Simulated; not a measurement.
# C2H6Br2: results and run times by method

C2H6Br2 (SMILES CBr.CBr) has 10 atoms, and is taken here as neutral and with spin multiplicity 1. A run at the MP2/aug-pcseg-1 level (172 basis functions) finished in 31 s, on 1 thread of an Intel Xeon at 2.5 GHz (Skylake/Cascade Lake). Every run below took under five minutes.

Neighbour distances: C–Br 1.93 Å, C–H 1.09 Å. No bond of normal length joins CH3Br and CH3Br, which come within 3.30 Å. Single points, computed with an electronic-structure code. Settings: aug-pcseg-1 (172 functions). Each one ran with 1 thread of an Intel Xeon at 2.5 GHz (Skylake/Cascade Lake).

| Method | Energy (hartree) | Correlation energy (hartree) | Wall time | Notes |
| --- | --- | --- | --- | --- |
| PBE-D3(BJ) | −5226.65617 | – | 18 s |  |
| B97M-V | −5226.56057 | – | 60 s |  |
| B3LYP-D3(BJ) | −5227.60988 | – | 31 s |  |
| LC-ωPBE | −5226.78053 | – | 23 s |  |
| ωB97M-V | −5227.15792 | – | 73 s |  |
| MP2 | −5223.95123 | −0.57177 | 31 s | 20 frozen orbitals |

No ratio to PBE-D3(BJ) is drawn for the higher levels, because of possibly different loads on the hosts. A busy host probably lengthened the runs of PBE-D3(BJ) and B3LYP-D3(BJ).

The MP2 run was launched with `dft run molecule.yaml --threads 1 --pin off --max-ram 2610MiB --events-out events.jsonl --progress --plain --runs-dir runs`.

Each time is the wall time of a single run on a shared host, where other jobs can slow it. The times of the program are those of a development build of December 2026. Unless noted, its times include a search for a lower state from other starts. The results hold for the settings shown, and need not be converged.
